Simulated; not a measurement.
# The cost of calculations on AlNH5O2F

AlNH5O2F has 10 atoms, and is taken here as neutral and with spin multiplicity 1. A geometry optimisation at the r²SCANh/def2-SVP level (99 basis functions) took 38 s, on 4 threads of an Arm Neoverse V2. Every run below took under a minute.

Neighbour distances at the start include: Al–F 1.68 Å, Al–O 1.69 Å, Al–N 1.76 Å, O–H 0.96 to 0.98 Å. No bond of normal length joins AlNH3OF and H2O, which come within 2.12 Å. Geometry optimisation, computed with an electronic-structure code. Settings: def2-SVP (99 functions). r²SCANh took 38 s on 4 threads of an Arm Neoverse V2. Result: energy −550.17571 hartree, dipole 2.42 D.

Neighbour distances at the start include: Al–F 1.68 Å, Al–O 1.71 Å, Al–N 1.87 Å, O–H 0.97 to 1.00 Å. No bond of normal length joins AlNH3OF and H2O, which come within 2.26 Å. Geometry optimisation, computed with an electronic-structure code. Settings: def2-SVP (99 functions). BLYP-D4 took 14 s on 2 threads of an Intel Xeon 6975P-C (Granite Rapids). Result: energy −550.31637 hartree, dipole 2.64 D.

The r²SCANh run was launched with `dft run input.yaml --threads 4 --pin off --max-ram 5120MiB --backend cpu --events-out ev --progress --plain --runs-dir out`.

Times are wall-clock times, each measured once on a host shared with other jobs, which makes it rough. The times of the program are those of a development build of December 2026. Unless noted, its times include a search for a lower state from other starts. Results belong to these settings; their convergence is not shown here.
